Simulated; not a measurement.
The cost of calculations on InGeSiH4

InGeSiH4 has 7 atoms, and is taken here with a charge of +1 and with spin multiplicity 1. A run at the r²SCAN-D4/def2-SVP level (96 basis functions) finished in 1.5 s, on 2 threads of an Intel Xeon Platinum 8488C (Sapphire Rapids). Every run below took under ten seconds.

Neighbour distances: In–Ge 3.23 Å, Ge–Si 2.42 Å, Ge–H 1.56 to 1.60 Å, Si–H 1.50 Å. Single points, computed with an electronic-structure code. Hardware for each run: 2 threads of an Intel Xeon Platinum 8488C (Sapphire Rapids).

Method     Basis                    Energy (hartree)  HOMO–LUMO gap (eV)  Wall time  Notes
r²SCAN-D4  def2-SVP (96 functions)  −2558.41555       2.16                1.5 s      no search from other starts; core potential
HF         STO-3G (58 functions)    −8022.34374       –                   0.56 s

No ratio is drawn from the two times, since the runs differ in settings.

The r²SCAN-D4/def2-SVP run was launched with:
    dft run input.yaml --threads 2 --pin off --max-ram 4350MiB --events-out events.jsonl --progress --plain --runs-dir runs

Times are wall-clock times, each measured once on a host shared with other jobs, which makes it rough. The program was a development build of December 2026, and later builds may differ in speed. Unless noted, its times include a search for a lower state from other starts. The results hold for the settings shown, and need not be converged.
